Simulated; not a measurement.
# What r²SCAN and PBE0 cost for CH6AlCuN

CH6AlCuN (SMILES [CH3][Al+][Cu-][NH3+]) has 10 atoms, and is taken here with a charge of +1 and with spin multiplicity 3, which need not be its ground state. A run at the PBE0/def2-TZVPD level (219 basis functions) needed 4.6 min, on 2 threads of an Intel Xeon Platinum 8259CL (Cascade Lake).

Neighbour distances include: Cu–Al 2.27 Å, Cu–N 1.98 Å, Al–C 1.92 Å, N–H 1.03 Å. Single point, computed with an electronic-structure code. Settings: def2-TZVPD (219 functions); unrestricted. PBE0 took 4.6 min on 2 threads of an Intel Xeon Platinum 8259CL (Cascade Lake). Result: energy −1978.70631 hartree.

Another geometry was used too. Neighbour distances include: Cu–Al 2.38 Å, Cu–N 2.04 Å, Al–C 1.96 Å, N–H 1.02 Å. Single point, computed with an electronic-structure code. Settings: def2-SVP (107 functions); unrestricted; no search from other starts. r²SCAN-D4 took 14 s on 2 threads of an Intel Xeon Platinum 8259CL (Cascade Lake). Result: energy −1978.64839 hartree.

The PBE0/def2-TZVPD run was launched with `dft run input.yaml --threads 2 --pin off --max-ram 4350MiB --events-out events.jsonl --progress --plain --runs-dir runs`.

Each time is the wall time of a single run on a host shared with other jobs, which makes it rough. The program was a development build of December 2026, and later builds may differ in speed. Unless noted, its times include a search for a lower state from other starts. Results belong to these settings; their convergence is not shown here.
